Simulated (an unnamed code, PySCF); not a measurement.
# What r²SCAN and CCSD(T) cost for C4HF5

C4HF5 (SMILES FC(F)(F)C1=CC1(F)F) has 10 atoms, and is taken here as neutral and with spin multiplicity 1. A run at the CCSD(T)/def2-SVP level (131 basis functions) took 33 s in the unnamed code, on 4 threads of an Arm Neoverse V1.

Neighbour distances: C–F 1.34 to 1.35 Å, C–C 1.32 to 1.49 Å, C–H 1.09 Å. Single points, computed with the unnamed code. Each run used 4 threads of an Arm Neoverse V1.
- MP2 (def2-TZVPP, 293 functions; 9 frozen orbitals): 6.6 s; energy −651.28360 hartree, correlation energy −1.84491 hartree
- CCSD(T) (def2-SVP, 131 functions; 9 frozen orbitals): 33 s; energy −650.12524 hartree, correlation energy −1.48353 hartree

No ratio is drawn from the two times, since the runs differ in settings.

Another geometry was used too. Neighbour distances: C–F 1.34 Å, C–C 1.32 to 1.48 Å, C–H 1.06 Å. NMR calculation with field gradients, computed with PySCF 2.14.0 (with in-house routines). Settings: pcSseg-1 (158 functions); density fitting; PBE0. Result: mean C shielding 58.5 ppm, mean H shielding 23.59 ppm, HOMO–LUMO gap 7.47 eV.

Another geometry was used too. Neighbour distances: C–F 1.34 to 1.35 Å, C–C 1.32 to 1.48 Å, C–H 1.06 Å. Single point, computed with the unnamed code. Settings: def2-SVP (131 functions); no search from other starts. r²SCAN-D4 took 1.5 s on 4 threads of an Arm Neoverse V1. Result: energy −651.36578 hartree.

The CCSD(T)/def2-SVP run was launched with `dft run input.yaml --threads 4 --pin off --max-ram 7830MiB --events-out events.jsonl --progress --plain --runs-dir runs`.

Times are wall-clock times, each measured once on a shared host, where other jobs can slow it. The unnamed code was a development build of December 2026, and later builds may differ in speed. Unless noted, its times include a search for a lower state from other starts. The results hold for the settings shown, and need not be converged.
